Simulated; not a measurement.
# How long does MP2 take for C4H3FeO4P?

C4H3FeO4P has 13 atoms, and is taken here with a charge of +1 and with spin multiplicity 2. A run at the MP2/def2-QZVPP level (716 basis functions) finished in 1.9 min, on one NVIDIA H100 GPU and 4 threads of an AMD EPYC 7R13 (Zen 3). Every run below took under five minutes.

Neighbour distances: Fe–P 2.20 Å, Fe–C 1.77 to 1.78 Å, C–O 1.14 Å, P–H 1.41 Å. Single points, computed with an electronic-structure code. Settings: unrestricted. Hardware for each run: one NVIDIA H100 GPU and 4 threads of an AMD EPYC 7R13 (Zen 3).

| Method | Basis | Energy (hartree) | Correlation energy (hartree) | Wall time | Notes |
| --- | --- | --- | --- | --- | --- |
| PBE-D4 | def2-TZVPP (396 functions) | −2059.38510 | – | 18 s |  |
| r²SCAN-D4 | def2-TZVPP (396 functions) | −2059.96257 | – | 33 s |  |
| B3LYP-D4 | def2-TZVPP (396 functions) | −2060.26169 | – | 14 s |  |
| PBE0-D4 | def2-TZVPP (396 functions) | −2059.33372 | – | 24 s |  |
| ωB97M-V | def2-TZVPP (396 functions) | −2059.97160 | – | 67 s |  |
| B2PLYP | def2-TZVPP (396 functions) | −2059.64407 | – | 76 s | 18 frozen orbitals |
| MP2 | def2-TZVPP (396 functions) | −2058.18997 | −2.54632 | 50 s | 18 frozen orbitals |
| MP2 | def2-QZVPP (716 functions) | −2058.40035 | −2.70390 | 1.9 min | 18 frozen orbitals |

No ratio to PBE-D4/def2-TZVPP is drawn for the higher levels, because of different settings or searches for a lower state.

The MP2/def2-QZVPP run was launched with `dft run in.yaml --threads 4 --pin off --events-out ev --progress --plain --max-ram 66560MiB --backend cuda --devices 0, --max-vram 37GiB`.

Each time is the wall time of a single run on a shared host, where other jobs can slow it. Other jobs may have used the GPU too. The program was a development build of December 2026, and later builds may differ in speed. Unless noted, its times include a search for a lower state from other starts. The results hold for the settings shown, and need not be converged.
